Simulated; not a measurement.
Ga15AlAsP15: results and run times by method

The system is a periodic cell of composition Ga15AlAsP15. A run at the HSE06 level (128 atoms, 1×1×1 k mesh) finished in 1.8 min, on one NVIDIA GB200 GPU and 8 threads of an Arm Neoverse V2. Every run below took under five minutes.

Cell: 128 atoms, space group P1, edges of 15.426 Å, angles of 60°, 20.28 Å³ per atom. Single point with forces, populations and analysis of states, computed with an electronic-structure code. Settings: plane waves to 420 eV with PAW; a 1×1×1 k mesh; no spin polarisation. HSE06 took 1.8 min on one NVIDIA GB200 GPU and 8 threads of an Arm Neoverse V2. Result: gap 2.22 eV, largest force 0.111 eV/Å.

Starting cell: 128 atoms, space group P1, edges of 15.422 Å, angles of 60°, 20.26 Å³ per atom. Relaxation of the atoms and part of the cell, computed with an electronic-structure code. Further output: populations. Settings: plane waves to 420 eV with PAW; a 1×1×1 shifted k mesh; no spin polarisation. PBEsol took 6.5 s on one NVIDIA GB200 GPU and 8 threads of an Arm Neoverse V2. Result: relaxed volume 20.28 Å³/atom, gap 1.89 eV.

The HSE06 run was launched with:
    dft run in.yaml --threads 8 --pin off --max-ram 118750MiB --runs-dir r --events-out ev --progress --plain --backend cuda --devices 0, --max-vram 170GiB

Times are wall-clock times, each measured once on a host shared with other jobs, which makes it rough. Other jobs may have used the GPU too. The times of the program are those of a development build of December 2026. Gaps are read on the k mesh, which can miss the band edges. Results belong to these settings; their convergence is not shown here.
